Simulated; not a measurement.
# Timings for CH4BSi: PBE, CCSD(T) and more

CH4BSi has 7 atoms, and is taken here with a charge of +1 and with spin multiplicity 1. A run at the CCSD(T)/def2-TZVPP level (160 basis functions) took 8.5 s, on 2 threads of an Arm Neoverse V2. Every run below took under ten seconds.

Neighbour distances include: Si–C 1.92 Å, B–Si 1.85 Å, B–C 1.48 Å, Si–H 1.48 Å. Single points, computed with an electronic-structure code. Settings: def2-TZVPP (160 functions). Hardware for each run: 2 threads of an Arm Neoverse V2.

| Method | Energy (hartree) | Correlation energy (hartree) | HOMO–LUMO gap (eV) | Wall time | Notes |
| --- | --- | --- | --- | --- | --- |
| PBE-D4 | −354.25206 | – | – | 1.1 s |  |
| r²SCAN-D4 | −354.42366 | – | – | 2.0 s |  |
| B3LYP-D4 | −354.52518 | – | – | 1.4 s |  |
| PBE0-D4 | −354.28623 | – | 6.31 | 1.4 s |  |
| ωB97M-V | −354.43476 | – | – | 4.6 s |  |
| CCSD(T) | −353.88263 | −0.42097 | – | 8.5 s | 7 frozen orbitals |

At the same numerical settings on the same kind of machine, r²SCAN-D4 took about 1.9 times as long as PBE-D4, ωB97M-V about 4.2 times and CCSD(T) about 7.7 times.

The CCSD(T) run was launched with `dft run in.yaml --threads 2 --pin off --events-out ev --progress --plain --max-ram 4352MiB`.

Each time is the wall time of a single run on a host shared with other jobs, which makes it rough. The program was a development build of December 2026, and later builds may differ in speed. Unless noted, its times include a search for a lower state from other starts. Results belong to these settings; their convergence is not shown here.
